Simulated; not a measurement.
# In6: results and run times by method

In6 has 6 atoms, and is taken here with a charge of −1 and with spin multiplicity 4, which need not be its ground state. A run at the MP2/def2-SVPD level (192 basis functions) needed 21 s, on 4 threads of an Arm Neoverse V2, building on an earlier run.

Neighbour distances: In–In 2.95 to 3.27 Å. Single points, computed with an electronic-structure code. Settings: unrestricted; no search from other starts. Each one ran with 4 threads of an Arm Neoverse V2.

| Method | Basis | Energy (hartree) | Correlation energy (hartree) | Wall time | Notes |
| --- | --- | --- | --- | --- | --- |
| LDA | def2-TZVPD (336 functions) | −1139.22885 | – | 9.5 s | core potential; started from an earlier run |
| PBE-D4 | def2-TZVPD (336 functions) | −1141.11520 | – | 18 s | core potential; started from an earlier run |
| r²SCAN-D4 | def2-TZVPD (336 functions) | −1141.49635 | – | 35 s | core potential; started from an earlier run |
| HF | STO-3G (162 functions) | −34097.08092 | – | 47 s |  |
| BHLYP-D4 | def2-TZVPD (336 functions) | −1140.58756 | – | 54 s | core potential; started from an earlier run |
| PBE0-D4 | def2-TZVPD (336 functions) | −1141.07929 | – | 37 s | core potential; started from an earlier run |
| MP2 | def2-SVPD (192 functions) | −1135.93285 | −0.51833 | 21 s | 24 frozen orbitals; core potential; started from an earlier run |

No ratio to PBE-D4/def2-TZVPD is drawn for the higher levels, because of different settings or a start from an earlier run. The highest filled level lies above zero in at least one run, where the extra charge is then held only by the finite basis. ⟨S²⟩ of the unrestricted determinant reaches 5.39, against 3.75 for a pure spin state.

The MP2/def2-SVPD run was launched with `dft run in.yaml --threads 4 --pin off --events-out ev --progress --plain --max-ram 6963MiB`.

Times are wall-clock times, each measured once on a host shared with other jobs, which makes it rough. The times of the program are those of a development build of December 2026. Results belong to these settings; their convergence is not shown here.
